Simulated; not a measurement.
The cost of calculations on C2H9FGeOSi

C2H9FGeOSi has 15 atoms, and is taken here with a charge of +1 and with spin multiplicity 2. A run at the CCSD(T)/def2-TZVPP level (340 basis functions) finished in 4.0 min, on one NVIDIA H100 GPU and 2 threads of an AMD EPYC 7R13 (Zen 3). Every run below took under five minutes.

Neighbour distances include: Ge–Si 2.39 Å, Si–F 1.61 Å, Si–O 1.63 Å, Si–C 1.85 Å. Single points, run with an electronic-structure code. Settings: unrestricted. Hardware for each run: one NVIDIA H100 GPU and 2 threads of an AMD EPYC 7R13 (Zen 3).

Method     Basis                       Energy (hartree)  Correlation energy (hartree)  Wall time  Notes
PBE-D4     def2-TZVPP (340 functions)  −2622.33971       –                             17 s
r²SCAN-D4  def2-TZVPP (340 functions)  −2622.92713       –                             18 s
B3LYP-D4   def2-TZVPP (340 functions)  −2623.17383       –                             30 s
PBE0-D4    def2-TZVPP (340 functions)  −2622.42703       –                             24 s
ωB97M-V    def2-TZVPP (340 functions)  −2622.83317       –                             22 s
B2PLYP     def2-TZVPP (340 functions)  −2622.40710       –                             26 s       18 frozen orbitals
MP2        def2-QZVPP (657 functions)  −2621.07926       −1.53709                      37 s       18 frozen orbitals
CCSD(T)    def2-TZVPP (340 functions)  −2620.77276       −1.29513                      4.0 min    18 frozen orbitals

No ratio to PBE-D4/def2-TZVPP is drawn for the higher levels, because of different settings or searches for a lower state.

The CCSD(T)/def2-TZVPP run was launched with:
    dft run in.yaml --threads 2 --pin off --events-out ev --progress --plain --max-ram 32768MiB --backend cuda --devices 0, --max-vram 18GiB

Each time is the wall time of a single run on a host shared with other jobs, which makes it rough. Other jobs may have used the GPU too. The program was a development build of December 2026, and later builds may differ in speed. Unless noted, its times include a search for a lower state from other starts. Results belong to these settings; their convergence is not shown here.
